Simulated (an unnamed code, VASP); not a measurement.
# CaCoSi2O6: results and run times by method

The system is a crystal of composition CaCoSi2O6. A run at the r²SCAN+U level (20 atoms, 4×4×5 k mesh) needed 15 s in the unnamed code, on 6 threads of an Intel Xeon 6975P-C (Granite Rapids).

Cell: 20 atoms, space group C2/c, edges of 6.681, 6.681 and 5.254 Å, angles of 103.4°, 103.4° and 85.8°, 11.09 Å³ per atom. Single point with forces, stress, populations and field gradients, run with VASP 6.6.1. Settings: plane waves to 520 eV with PAW (Ca_sv, Co, O, Si); a 3×3×4 k mesh; spin-polarised; PBEsol+U (U = 3.3 eV on Co). Result: gap 2.58 eV, pressure 1.2 GPa, largest force 0.391 eV/Å.

Cell: 20 atoms, space group C2/c, edges of 6.681, 6.681 and 5.254 Å, angles of 103.4°, 103.4° and 85.8°, 11.09 Å³ per atom. Single point with forces and stress, run with the unnamed code. Settings: plane waves to 500 eV with PAW (an earlier set); a 4×4×5 k mesh; no spin polarisation. r²SCAN+U (U = 3 eV on Co) took 15 s on 6 threads of an Intel Xeon 6975P-C (Granite Rapids). Result: no gap, pressure 2.5 GPa, largest force 2.212 eV/Å.

The forces show that the atoms are well away from equilibrium.

The r²SCAN+U run was launched with `dft run input.yaml --threads 6 --pin off --max-ram 14336MiB --backend cpu --events-out ev --progress --plain --runs-dir out`.

Each time is the wall time of a single run on a shared host, where other jobs can slow it. The times of the unnamed code are those of a development build of December 2026. Gaps are read on the k mesh, which can miss the band edges. Results belong to these settings; their convergence is not shown here.
